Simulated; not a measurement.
# C2H3NO: results and run times by method

C2H3NO has 7 atoms, and is taken here with a charge of +1 and with spin multiplicity 2. A run at the CCSD(T)/def2-TZVPP level (166 basis functions) needed 2.0 min, on 2 threads of an Arm Neoverse V1. Every run below took under five minutes.

Neighbour distances include: C–O 1.31 Å, C–N 1.25 to 1.56 Å, C–C 1.42 Å, O–H 0.97 Å. Single points, run with an electronic-structure code. Settings: unrestricted. Hardware for each run: 2 threads of an Arm Neoverse V1.

| Method | Basis | Energy (hartree) | Correlation energy (hartree) | Wall time | Notes |
| --- | --- | --- | --- | --- | --- |
| PBE-D4 | def2-TZVPP (166 functions) | −207.39269 | – | 7.0 s |  |
| r²SCAN-D4 | def2-TZVPP (166 functions) | −207.51372 | – | 15 s |  |
| B3LYP-D4 | def2-TZVPP (166 functions) | −207.62485 | – | 8.0 s |  |
| PBE0-D4 | def2-TZVPP (166 functions) | −207.38866 | – | 8.5 s |  |
| ωB97M-V | def2-TZVPP (166 functions) | −207.54840 | – | 27 s |  |
| B2PLYP | def2-TZVPP (166 functions) | −207.45743 | – | 11 s | 4 frozen orbitals |
| MP2 | def2-QZVPP (318 functions) | −207.20755 | −0.74337 | 50 s | 4 frozen orbitals |
| CCSD(T) | def2-TZVPP (166 functions) | −207.20806 | −0.75283 | 2.0 min | 4 frozen orbitals |

No ratio to PBE-D4/def2-TZVPP is drawn for the higher levels, because of different settings or searches for a lower state.

The CCSD(T)/def2-TZVPP run was launched with `dft run in.yaml --threads 2 --pin off --events-out ev --progress --plain --max-ram 4352MiB`.

Each time is the wall time of a single run on a shared host, where other jobs can slow it. The times of the program are those of a development build of December 2026. Unless noted, its times include a search for a lower state from other starts. Results belong to these settings; their convergence is not shown here.
